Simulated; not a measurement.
# How long does CCSD take for C2H10Si2?

C2H10Si2 has 14 atoms, and is taken here as neutral and with spin multiplicity 3, which need not be its ground state. A run at the CCSD/6-31++G** level (140 basis functions) needed 2.0 min, on 4 threads of an Intel Xeon Platinum 8581C (Emerald Rapids).

Neighbour distances: Si–Si 2.36 Å, Si–C 1.90 Å, Si–H 1.51 Å, C–H 1.11 Å. Single points, computed with an electronic-structure code. Settings: def2-TZVP (196 functions); unrestricted; no search from other starts. Hardware for each run: 4 threads of an Intel Xeon at 2.5 GHz.

| Method | Energy (hartree) | Wall time | Notes |
| --- | --- | --- | --- |
| PBE-D4 | −660.64227 | 16 s | started from an earlier run |
| r²SCAN-D4 | −660.95194 | 48 s | started from an earlier run |
| PBE0-D4 | −660.71253 | 35 s |  |

No ratio to PBE-D4 is drawn for r²SCAN-D4 or PBE0-D4, because of different settings or a start from an earlier run.

Another geometry was used too. Neighbour distances: Si–Si 2.34 Å, Si–C 1.88 Å, Si–H 1.49 Å, C–H 1.09 Å. Single point, computed with an electronic-structure code. Settings: 6-31++G** (140 functions); restricted open-shell. CCSD (12 frozen orbitals) took 2.0 min on 4 threads of an Intel Xeon Platinum 8581C (Emerald Rapids). Result: energy −659.73418 hartree, correlation energy −0.56371 hartree.

The CCSD/6-31++G** run was launched with `dft run in.yaml --threads 4 --pin off --events-out ev --progress --plain --max-ram 10444MiB`.

Each time is the wall time of a single run on a shared host, where other jobs can slow it. The program was a development build of December 2026, and later builds may differ in speed. Unless noted, its times include a search for a lower state from other starts. The results hold for the settings shown, and need not be converged.
